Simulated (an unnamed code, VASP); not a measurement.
# Timings for Pu2O3: PBE, HSE06 and more

The system is a crystal of composition Pu2O3. A run at the HSE06 level (5 atoms, 6×6×4 k mesh) finished in 2.2 min in the unnamed code, on 4 threads of an Intel Xeon 6975P-C (Granite Rapids), building on an earlier run.

Cell: 5 atoms, space group C2/m, edges of 3.907, 3.797 and 6.085 Å, angles of 90°, 91.2° and 119.1°, 15.77 Å³ per atom. Single points with forces, stress and populations, computed with the unnamed code. Settings: plane waves to 420 eV with PAW; a 6×6×4 k mesh. Hardware for each run: 4 threads of an Intel Xeon 6975P-C (Granite Rapids).

| Method | Gap (eV) | Pressure (GPa) | Largest force (eV/Å) | Net moment (μB) | Wall time | Notes |
| --- | --- | --- | --- | --- | --- | --- |
| PBE+U | none | −4.3 | 0.435 | – | 11 s | U = 4 eV on Pu; no spin polarisation |
| HSE06 | 2.19 | −5.4 | 0.178 | 10.00 | 2.2 min | spin-polarised; started from an earlier run; also fields on a grid |

No ratio is drawn from the two times, since the runs differ in settings.

Another cell: 5 atoms, space group P-3m1, edges of 3.825, 3.825 and 5.959 Å, angles of 90°, 90° and 120°, 15.10 Å³ per atom. Single points with forces and stress, run with VASP 6.6.1. Settings: a 6×6×3 k mesh; no spin polarisation.

| Method | Basis | Gap (eV) | Pressure (GPa) | Largest force (eV/Å) | Hardware | Notes |
| --- | --- | --- | --- | --- | --- | --- |
| PBEsol+U | PAW (O, Pu), 600 eV | none | −7.8 | 0.408 | 1 MPI rank, Intel Xeon 6975P-C (Granite Rapids) | U = 4 eV on Pu |
| r²SCAN+U | PAW (O, Pu), 800 eV | none | −4.5 | 0.613 | 1 MPI rank, AMD EPYC 7R13 (Zen 3) | U = 2 eV on Pu; also fields on a grid |

The HSE06 run was launched with `dft run input.yaml --threads 4 --pin off --max-ram 6144MiB --backend cpu --events-out ev --progress --plain --runs-dir out`.

Each time is the wall time of a single run on a shared host, where other jobs can slow it. The times of the unnamed code are those of a development build of December 2026. With spin, its times can include a search for a lower state. Gaps are read on the k mesh, which can miss the band edges. Some runs may not have reached the lowest state. The results hold for the settings shown, and need not be converged.
